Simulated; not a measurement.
# AlSiH4Cl2F at 2 levels of theory: results, times and hardware

AlSiH4Cl2F has 9 atoms, and is taken here as neutral and with spin multiplicity 1. A geometry optimisation at the B3LYP/cc-pVDZ level (106 basis functions) needed 1.8 min, on 4 threads of an Arm Neoverse N1. Every run below took under five minutes.

Neighbour distances at the start: Al–Cl 2.10 Å, Al–Si 2.35 Å, Si–H 1.49 to 1.50 Å, F–H 0.93 Å. No bond of normal length joins AlSiH3Cl2 and HF, which come within 2.01 Å. Geometry optimisation, computed with an electronic-structure code. Settings: 6-31G* (99 functions). PBE0 took 60 s on 2 threads of an Arm Neoverse V2. Result: energy −1554.01467 hartree, dipole 2.78 D.

Neighbour distances at the start: Al–Cl 2.13 Å, Al–Si 2.35 Å, Si–H 1.50 to 1.51 Å, F–H 0.92 Å. No bond of normal length joins AlSiH3Cl2 and HF, which come within 1.94 Å. Geometry optimisation, run with an electronic-structure code. Settings: cc-pVDZ (106 functions); unrestricted. B3LYP took 1.8 min on 4 threads of an Arm Neoverse N1. Result: energy −1554.79434 hartree, dipole 3.47 D.

The B3LYP/cc-pVDZ run was launched with `dft run input.yaml --threads 4 --pin off --max-ram 5120MiB --backend cpu --events-out ev --progress --plain --runs-dir out`.

Times are wall-clock times, each measured once on a host shared with other jobs, which makes it rough. The times of the program are those of a development build of December 2026. Unless noted, its times include a search for a lower state from other starts. The results hold for the settings shown, and need not be converged.
